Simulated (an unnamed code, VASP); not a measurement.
Mg32Ge3Si13: results and run times by method

The system is a periodic cell of composition Mg32Ge3Si13. A run at the r²SCAN level (96 atoms, 1×1×1 shifted k mesh) finished in 8.8 s in the unnamed code, on one NVIDIA H100 GPU and 10 threads of an AMD EPYC 7R13 (Zen 3).

Cell: 96 atoms, space group Cm, edges of 12.663 Å, angles of 90°, 21.15 Å³ per atom. Single point with forces, populations, fields on a grid and analysis of states, computed with the unnamed code. Settings: plane waves to 500 eV with PAW; a 1×1×1 shifted k mesh; no spin polarisation; symmetry off. r²SCAN took 8.8 s on one NVIDIA H100 GPU and 10 threads of an AMD EPYC 7R13 (Zen 3). Result: gap 0.93 eV, largest force 0.026 eV/Å.

The cell is the same as above. Single point with forces and stress, run with VASP 6.6.1. Settings: plane waves to 520 eV with PAW (Ge_d, Mg, Si); a 1×1×1 shifted k mesh; no spin polarisation; symmetry off. PBEsol result: gap 0.56 eV, pressure 0.0 GPa, largest force 0.026 eV/Å.

The r²SCAN run was launched with:
    dft run in.yaml --threads 10 --pin off --max-ram 102600MiB --runs-dir r --events-out ev --progress --plain --backend cuda --devices 0, --max-vram 75GiB

Each time is the wall time of a single run on a host shared with other jobs, which makes it rough. Other jobs may have used the GPU too. The times of the unnamed code are those of a development build of December 2026. Gaps are read on the k mesh, which can miss the band edges. Results belong to these settings; their convergence is not shown here.
